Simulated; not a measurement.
Timings for C2H4B: PBE, CCSD(T) and more

C2H4B has 7 atoms, and is taken here as neutral and with spin multiplicity 2. A run at the CCSD(T)/def2-TZVPP level (149 basis functions) took 34 s, on 2 threads of an Arm Neoverse V2.

Neighbour distances: C–C 1.21 Å, B–C 1.50 Å, C–H 1.07 Å, B–H 1.19 to 1.28 Å. Single points, run with an electronic-structure code. Settings: def2-TZVPP (149 functions); unrestricted. Each run used 2 threads of an Arm Neoverse V2.

Method     Energy (hartree)  Correlation energy (hartree)  Wall time  Notes
PBE-D4     −103.20348        –                             1.6 s
r²SCAN-D4  −103.28529        –                             3.2 s
B3LYP-D4   −103.36769        –                             2.0 s
PBE0-D4    −103.21341        –                             1.8 s
ωB97M-V    −103.28944        –                             5.5 s
CCSD(T)    −103.09674        −0.46657                      34 s       3 frozen orbitals

No ratio to PBE-D4 is drawn for the higher levels, because of different settings or searches for a lower state.

The CCSD(T) run was launched with:
    dft run in.yaml --threads 2 --pin off --events-out ev --progress --plain --max-ram 4352MiB

Each time is the wall time of a single run on a shared host, where other jobs can slow it. The program was a development build of December 2026, and later builds may differ in speed. Unless noted, its times include a search for a lower state from other starts. The results hold for the settings shown, and need not be converged.
